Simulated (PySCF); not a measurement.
# C6H7NS: results and run times by method

C6H7NS (SMILES N#CC1CCC(=S)C1) has 15 atoms, and is taken here as neutral and with spin multiplicity 1. An NMR calculation at the PBE0/pcSseg-1 level (178 basis functions) took 27 s in PySCF, on 1 thread of an Arm Neoverse V2.

Neighbour distances: C–S 1.62 Å, C–N 1.14 Å, C–C 1.44 to 1.54 Å, C–H 1.09 to 1.10 Å. NMR calculations, computed with PySCF 2.14.0 (with in-house routines). Settings: density fitting. Hardware for each run: 1 thread of an Arm Neoverse V2.

| Method | Basis | Mean C shielding (ppm) | Mean H shielding (ppm) | HOMO–LUMO gap (eV) | Wall time | Notes |
| --- | --- | --- | --- | --- | --- | --- |
| HCTH407 | pcSseg-1 (178 functions) | 89.5 | 28.57 | 2.17 | 32 s |  |
| OLYP | def2-SVPD (223 functions) | 102.0 | 28.64 | 2.14 | 47 s | also field gradients and a triplet excitation |
| PBE0 | pcSseg-1 (178 functions) | 89.4 | 28.67 | 4.25 | 27 s | also field gradients and a triplet excitation |

No ratio to HCTH407/pcSseg-1 is drawn for PBE0/pcSseg-1, since the runs differ in settings.

Times are wall-clock times, each measured once on a host shared with other jobs, which makes it rough. Results belong to these settings; their convergence is not shown here.
